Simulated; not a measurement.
Zr3Ti: results and run times by method

The system is a crystal of composition Zr3Ti. A relaxation of cell and atoms at the r²SCAN level (4 atoms, 14×10×8 k mesh) needed 15 min, on 1 thread of an Arm Neoverse V1.

Starting cell: 4 atoms, space group Pmm2, edges of 3.167, 5.027 and 5.485 Å, angles of 90°, 21.83 Å³ per atom. Relaxation of cell and atoms, computed with an electronic-structure code. Settings: plane waves to 500 eV with PAW; a 14×10×8 k mesh; no spin polarisation. r²SCAN took 15 min on 1 thread of an Arm Neoverse V1. Result: relaxed volume 21.98 Å³/atom, no gap.

Starting cell: 4 atoms, space group Pmm2, edges of 3.159, 5.041 and 5.472 Å, angles of 90°, 21.78 Å³ per atom. Relaxation of cell and atoms, run with an electronic-structure code. Settings: plane waves to 420 eV with PAW; a 14×8×8 k mesh; no spin polarisation. PBE took 3.3 min on 1 thread of an Intel Xeon Platinum 8375C (Ice Lake). Result: relaxed volume 21.94 Å³/atom, no gap.

The r²SCAN run was launched with:
    dft run input.yaml --threads 1 --pin off --max-ram 2560MiB --backend cpu --events-out ev --progress --plain --runs-dir out

Times are wall-clock times, each measured once on a shared host, where other jobs can slow it. The times of the program are those of a development build of December 2026. Results belong to these settings; their convergence is not shown here.
